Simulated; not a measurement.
# C12H14F2W: results and run times by method

C12H14F2W has 29 atoms, and is taken here as neutral and with spin multiplicity 3, which need not be its ground state. A run at the MP2/def2-SVP level (298 basis functions) needed 16 s, on 6 threads of an Intel Xeon 6975P-C (Granite Rapids), building on an earlier run. Every run below took under a minute.

Neighbour distances: W–F 1.93 to 1.96 Å, W–C 2.20 to 2.93 Å, C–C 1.39 to 1.49 Å, C–H 1.09 to 1.10 Å. Single points, computed with an electronic-structure code. Settings: def2-SVP (298 functions); unrestricted; no search from other starts; core potential; started from an earlier run. Hardware for each run: 6 threads of an Intel Xeon 6975P-C (Granite Rapids).
- PBE-D4: 5.0 s; energy −731.34983 hartree
- r²SCAN-D4: 11 s; energy −731.76032 hartree
- PBE0-D4: 19 s; energy −731.34906 hartree
- MP2 (14 frozen orbitals): 16 s; energy −729.70210 hartree, correlation energy −2.34067 hartree

No ratio to PBE-D4 is drawn for r²SCAN-D4, PBE0-D4 or MP2, because of a start from an earlier run.

The MP2 run was launched with `dft run in.yaml --threads 6 --pin off --events-out ev --progress --plain --max-ram 7833MiB`.

Times are wall-clock times, each measured once on a shared host, where other jobs can slow it. The times of the program are those of a development build of December 2026. Results belong to these settings; their convergence is not shown here.
